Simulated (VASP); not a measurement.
# How long does HSE06 take for Zn8Ga13Al3O32?

The system is a periodic cell of composition Zn8Ga13Al3O32. A run at the HSE06 level (56 atoms, 1×1×1 k mesh) took 13 min in VASP, on one NVIDIA H100 GPU and 1 MPI rank on an AMD EPYC 7R13 (Zen 3).

Cell: 56 atoms, space group R-3m, edges of 8.294 Å, angles of 90°, 10.19 Å³ per atom. Single points with forces and stress, run with VASP 6.6.1. Settings: plane waves to 520 eV with PAW (Al, Ga_d, O, Zn); no spin polarisation.

| Method | k mesh | Gap (eV) | Pressure (GPa) | Largest force (eV/Å) | Wall time | Hardware | Notes |
| --- | --- | --- | --- | --- | --- | --- | --- |
| PBEsol | 1×1×1 shifted | 3.91 | 0.7 | 0.041 | 25 min | 1 MPI rank, Intel Xeon Platinum 8259CL (Cascade Lake) | symmetry off |
| HSE06 | 1×1×1 | 4.80 | −0.1 | 0.316 | 13 min | 1 × NVIDIA H100 + 1 MPI rank, AMD EPYC 7R13 (Zen 3) | PRECFOCK = Fast |

No cost ratio is given, since the runs differ in hardware and settings. The time of HSE06 includes a first step with PBE, which took 95 s.

Each step of the HSE06 run was launched with `mpirun -np 1 vasp_gam > vasp.out`.

Times are wall-clock times, each measured once on a shared host, where other jobs can slow it. Other jobs may have used the GPU too. Gaps are read on the k mesh, which can miss the band edges. The 1×1×1 mesh is coarse, and a denser one would cost more. Results belong to these settings; their convergence is not shown here.
